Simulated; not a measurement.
# C3H7Ge at 2 levels of theory: results, times and hardware

C3H7Ge has 11 atoms, and is taken here with a charge of +1 and with spin multiplicity 1. A run at the r²SCAN-D4/def2-SVP level (109 basis functions) finished in 2.0 s, on 2 threads of an Arm Neoverse V1. Every run below took under ten seconds.

Neighbour distances: Ge–C 1.97 Å, C–C 1.34 Å, C–H 1.08 to 1.10 Å. No bond of normal length joins C2H3Ge and CH4, which come within 2.52 Å. Single points, computed with an electronic-structure code. Each run used 2 threads of an Arm Neoverse V1.
- r²SCAN-D4 (def2-SVP, 109 functions; no search from other starts): 2.0 s; energy −2194.76524 hartree
- HF (STO-3G, 40 functions): 0.20 s; energy −2167.75886 hartree

No cost ratio is given, since the runs differ in settings.

The r²SCAN-D4/def2-SVP run was launched with `dft run input.yaml --threads 2 --pin off --max-ram 4350MiB --events-out events.jsonl --progress --plain --runs-dir runs`.

Each time is the wall time of a single run on a shared host, where other jobs can slow it. The times of the program are those of a development build of December 2026. Unless noted, its times include a search for a lower state from other starts. The results hold for the settings shown, and need not be converged.
